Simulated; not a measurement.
# CH3AlLiO: results and run times by method

CH3AlLiO has 7 atoms, and is taken here with a charge of −1 and with spin multiplicity 1. A run at the CCSD(T)/def2-TZVPPD level (198 basis functions) needed 24 s, on 2 threads of an Intel Xeon 6975P-C (Granite Rapids). Every run below took under a minute.

Neighbour distances: Al–O 1.64 Å, Li–O 1.77 Å, Li–C 2.08 Å, C–H 1.10 Å. Single points, computed with an electronic-structure code. Settings: def2-TZVPPD (198 functions). Hardware for each run: 2 threads of an Intel Xeon 6975P-C (Granite Rapids).
- PBE-D4: 1.4 s; energy −364.95608 hartree
- r²SCAN-D4: 2.8 s; energy −365.14708 hartree
- B3LYP-D4: 2.0 s; energy −365.29518 hartree
- PBE0-D4: 1.8 s; energy −364.97865 hartree, HOMO–LUMO gap 3.74 eV
- ωB97M-V: 5.5 s; energy −365.17931 hartree
- CCSD(T) (7 frozen orbitals): 24 s; energy −364.58102 hartree, correlation energy −0.60776 hartree

At the same numerical settings on the same kind of machine, r²SCAN-D4 took about 2.1 times as long as PBE-D4, ωB97M-V about 4.1 times and CCSD(T) about 18 times.

The CCSD(T) run was launched with `dft run in.yaml --threads 2 --pin off --events-out ev --progress --plain --max-ram 4352MiB`.

Times are wall-clock times, each measured once on a shared host, where other jobs can slow it. The times of the program are those of a development build of December 2026. Unless noted, its times include a search for a lower state from other starts. The results hold for the settings shown, and need not be converged.
